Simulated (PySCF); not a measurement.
The cost of calculations on C5H10OSi

C5H10OSi (SMILES [SiH3]OC=CC1CC1) has 17 atoms, and is taken here as neutral and with spin multiplicity 1. An NMR calculation at the PBE0/pcSseg-1 level (176 basis functions) needed 29 s in PySCF, on 1 thread of an Arm Neoverse V1.

Neighbour distances include: Si–O 1.67 Å, C–O 1.36 Å, C–C 1.34 to 1.51 Å, Si–H 1.49 to 1.50 Å. NMR calculations, computed with PySCF 2.14.0 (with in-house routines). Settings: pcSseg-1 (176 functions); density fitting. Hardware for each run: 1 thread of an Arm Neoverse V1.

Method  Mean C shielding (ppm)  Mean H shielding (ppm)  HOMO–LUMO gap (eV)  Wall time  Notes
KT2     127.0                   28.30                   4.37                45 s
PBE0    125.8                   28.31                   6.67                29 s       continuum solvent, dichloromethane

No ratio is drawn from the two times, since the runs differ in settings.

Each time is the wall time of a single run on a host shared with other jobs, which makes it rough. The results hold for the settings shown, and need not be converged.
